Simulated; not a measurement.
# C2F2O2 at 8 levels of theory: results, times and hardware

C2F2O2 has 6 atoms, and is taken here with a charge of +1 and with spin multiplicity 2. A run at the CCSD(T)/def2-TZVPP level (186 basis functions) took 12 s, on one NVIDIA H100 GPU and 2 threads of an AMD EPYC 7R13 (Zen 3). Every run below took under a minute.

Neighbour distances: C–F 1.32 Å, C–O 1.17 Å, C–C 1.53 Å. Single points, run with an electronic-structure code. Settings: unrestricted.

| Method | Basis | Energy (hartree) | Correlation energy (hartree) | Wall time | Hardware | Notes |
| --- | --- | --- | --- | --- | --- | --- |
| PBE-D4 | def2-TZVPP (186 functions) | −425.68323 | – | 4.5 s | 2 threads, AMD EPYC 7R13 (Zen 3) |  |
| r²SCAN-D4 | def2-TZVPP (186 functions) | −425.90179 | – | 10 s | 2 threads, AMD EPYC 7R13 (Zen 3) |  |
| B3LYP-D4 | def2-TZVPP (186 functions) | −426.08142 | – | 6.0 s | 2 threads, AMD EPYC 7R13 (Zen 3) |  |
| PBE0-D4 | def2-TZVPP (186 functions) | −425.64692 | – | 6.0 s | 2 threads, AMD EPYC 7R13 (Zen 3) |  |
| ωB97M-V | def2-TZVPP (186 functions) | −425.96870 | – | 25 s | 2 threads, AMD EPYC 7R13 (Zen 3) |  |
| B2PLYP | def2-TZVPP (186 functions) | −425.81939 | – | 36 s | 2 threads, AMD EPYC 7R13 (Zen 3) | 6 frozen orbitals |
| MP2 | def2-QZVPP (342 functions) | −425.38581 | −1.28094 | 18 s | 1 × NVIDIA H100 + 2 threads, AMD EPYC 7R13 (Zen 3) | 6 frozen orbitals |
| CCSD(T) | def2-TZVPP (186 functions) | −425.34950 | −1.26329 | 12 s | 1 × NVIDIA H100 + 2 threads, AMD EPYC 7R13 (Zen 3) | 6 frozen orbitals |

No ratio to PBE-D4/def2-TZVPP is drawn for the higher levels, because of different hardware or settings or searches for a lower state. The T1 diagnostic reaches 0.055, so coupled cluster is less dependable here than usual.

The CCSD(T)/def2-TZVPP run was launched with `dft run in.yaml --threads 2 --pin off --events-out ev --progress --plain --max-ram 22528MiB --backend cuda --devices 0, --max-vram 18GiB`.

Times are wall-clock times, each measured once on a host shared with other jobs, which makes it rough. Other jobs may have used the GPU too. The times of the program are those of a development build of December 2026. Unless noted, its times include a search for a lower state from other starts. Results belong to these settings; their convergence is not shown here.
